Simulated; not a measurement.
# Timings for PbSe2: PBE, CCSD(T) and more

PbSe2 has 3 atoms, and is taken here with a charge of −1 and with spin multiplicity 2. A run at the CCSD(T)/def2-SVPD level (114 basis functions) finished in 20 s, on 4 threads of an Arm Neoverse V2, building on an earlier run. Every run below took under a minute.

Neighbour distances: Pb–Se 2.54 Å. Single points, computed with an electronic-structure code. Settings: unrestricted; no search from other starts; core potential; started from an earlier run. Each one ran with 4 threads of an Arm Neoverse V2.

| Method | Basis | Energy (hartree) | Correlation energy (hartree) | Wall time | Notes |
| --- | --- | --- | --- | --- | --- |
| PBE-D4 | def2-TZVPD (170 functions) | −4995.45258 | – | 3.3 s |  |
| revPBE-D4 | def2-TZVPD (170 functions) | −4995.82282 | – | 3.3 s |  |
| r²SCAN-D4 | def2-TZVPD (170 functions) | −4996.20150 | – | 10 s | also forces |
| PBE0-D4 | def2-TZVPD (170 functions) | −4995.56377 | – | 6.5 s |  |
| ωB97M-V | def2-TZVPD (170 functions) | −4995.77765 | – | 24 s |  |
| ωB97X-V | def2-TZVPD (170 functions) | −4995.63830 | – | 19 s |  |
| PBE-QIDH | def2-TZVPD (170 functions) | −4994.69576 | – | 11 s | 22 frozen orbitals |
| MP2 | def2-TZVPD (170 functions) | −4992.57709 | −0.92973 | 6.0 s | 22 frozen orbitals |
| RPA@PBE | def2-TZVPD (170 functions) | −4992.87784 | −1.29374 | 6.5 s | 22 frozen orbitals |
| CCSD(T) | def2-SVPD (114 functions) | −4991.65491 | −0.60362 | 20 s | 22 frozen orbitals |

No ratio to PBE-D4/def2-TZVPD is drawn for the higher levels, because of different settings or a start from an earlier run.

The CCSD(T)/def2-SVPD run was launched with `dft run in.yaml --threads 4 --pin off --events-out ev --progress --plain --max-ram 3916MiB`.

Each time is the wall time of a single run on a host shared with other jobs, which makes it rough. The times of the program are those of a development build of December 2026. Results belong to these settings; their convergence is not shown here.
